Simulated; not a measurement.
# C3H5ClSi at 3 levels of theory: results, times and hardware

C3H5ClSi has 10 atoms, and is taken here with a charge of +1 and with spin multiplicity 2. A run at the PBE0-DH/pcseg-2 level (228 basis functions) took 1.9 min, on 4 threads of an Intel Xeon Platinum 8488C (Sapphire Rapids).

Neighbour distances include: C–Cl 1.71 Å, Si–C 1.80 to 1.83 Å, C–C 1.33 to 1.48 Å, Si–H 1.48 Å. Single points, computed with an electronic-structure code. Settings: unrestricted. Each run used 4 threads of an Intel Xeon Platinum 8488C (Sapphire Rapids).

| Method | Basis | Energy (hartree) | Wall time | Notes |
| --- | --- | --- | --- | --- |
| HF | aug-cc-pVDZ (168 functions) | −864.57217 | 13 s | density fitting |
| PBE0-DH | pcseg-2 (228 functions) | −866.21992 | 1.9 min | 13 frozen orbitals; also forces |

No ratio is drawn from the two times, since the runs differ in settings.

Another geometry was used too. Neighbour distances include: C–Cl 1.71 Å, Si–C 1.83 to 1.91 Å, C–C 1.34 to 1.44 Å, Si–H 1.44 to 1.48 Å. The geometry need not be a minimum. Single point, computed with an electronic-structure code. Settings: STO-3G (38 functions); unrestricted. ωB97X-V took 4.2 s on 4 threads of an Intel Xeon Platinum 8488C (Sapphire Rapids). Result: energy −856.76432 hartree.

The PBE0-DH/pcseg-2 run was launched with `dft run in.yaml --threads 4 --pin off --events-out ev --progress --plain --max-ram 10444MiB`.

Times are wall-clock times, each measured once on a shared host, where other jobs can slow it. The program was a development build of December 2026, and later builds may differ in speed. Unless noted, its times include a search for a lower state from other starts. Results belong to these settings; their convergence is not shown here.
